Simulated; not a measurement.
CH3F2Si at 6 levels of theory: results, times and hardware

CH3F2Si has 7 atoms, and is taken here with a charge of +1 and with spin multiplicity 1. A run at the CCSD(T)/def2-TZVPP level (177 basis functions) took 43 s, on 2 threads of an Intel Xeon Platinum 8259CL (Cascade Lake).

Neighbour distances: Si–F 1.56 to 1.86 Å, Si–C 1.70 Å, F–H 0.95 Å, C–H 1.09 Å. Single points, run with an electronic-structure code. Settings: def2-TZVPP (177 functions). Each one ran with 2 threads of an Intel Xeon Platinum 8259CL (Cascade Lake).

Method     Energy (hartree)  Correlation energy (hartree)  HOMO–LUMO gap (eV)  Wall time  Notes
PBE-D4     −528.49652        –                             –                   2.0 s
r²SCAN-D4  −528.75086        –                             –                   3.7 s
B3LYP-D4   −528.90989        –                             –                   3.2 s
PBE0-D4    −528.52019        –                             4.32                3.2 s
ωB97M-V    −528.79377        –                             –                   8.0 s
CCSD(T)    −528.05691        −0.82762                      –                   43 s       8 frozen orbitals

On like hardware and at like settings, r²SCAN-D4 took about 1.8 times as long as PBE-D4, ωB97M-V about 4.0 times and CCSD(T) about 21 times.

The CCSD(T) run was launched with:
    dft run in.yaml --threads 2 --pin off --events-out ev --progress --plain --max-ram 4352MiB

Times are wall-clock times, each measured once on a shared host, where other jobs can slow it. The times of the program are those of a development build of December 2026. Unless noted, its times include a search for a lower state from other starts. Results belong to these settings; their convergence is not shown here.
